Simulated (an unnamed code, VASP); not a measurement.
Mg31O32: results and run times by method

The system is a supercell of composition Mg31O32. A run at the HSE06 level (63 atoms, 1×1×1 shifted k mesh) finished in 35 s in the unnamed code, on one NVIDIA GB300 GPU and 8 threads of an Arm Neoverse V2.

Cell: 63 atoms, edges of 8.429 Å, angles of 90°, 9.51 Å³ per atom. Single points with forces, populations and analysis of states, run with the unnamed code. Settings: a 1×1×1 shifted k mesh; spin-polarised; symmetry off. Hardware for each run: one NVIDIA GB300 GPU and 8 threads of an Arm Neoverse V2.

Method  Basis        Gap (eV)  Largest force (eV/Å)  Net moment (μB)  Wall time
r²SCAN  PAW, 500 eV  0.16      0.052                 2.00             6.1 s
HSE06   PAW, 420 eV  0.54      0.250                 2.00             35 s

No ratio is drawn from the two times, since the runs differ in settings. At one k point in this cell, the results of HSE06 may be off.

Cell: 63 atoms, edges of 8.429 Å, angles of 90°, 9.51 Å³ per atom. Its atoms' positions may differ from those above. Single points with forces and stress, run with VASP 6.6.1. Settings: plane waves to 520 eV with PAW (Mg, O); a 1×1×1 shifted k mesh; no spin polarisation; symmetry off. Each one ran with 1 MPI rank on an AMD EPYC 9R45 (Zen 5).

Method  Gap (eV)  Pressure (GPa)  Largest force (eV/Å)  Notes
PBEsol  none      −0.4            0.032
HSE06   –         −1.7            0.062                 PRECFOCK = Fast

The HSE06 (unnamed code) run was launched with:
    dft run in.yaml --threads 8 --pin off --max-ram 118750MiB --runs-dir r --events-out ev --progress --plain --backend cuda --devices 0,

Times are wall-clock times, each measured once on a shared host, where other jobs can slow it. Other jobs may have used the GPU too. The unnamed code was a development build of December 2026, and later builds may differ in speed. With spin, its times can include a search for a lower state. Gaps lie between the cell's highest filled and lowest empty level on the k mesh. The 1×1×1 mesh is coarse, and a denser one would cost more. The results hold for the settings shown, and need not be converged.
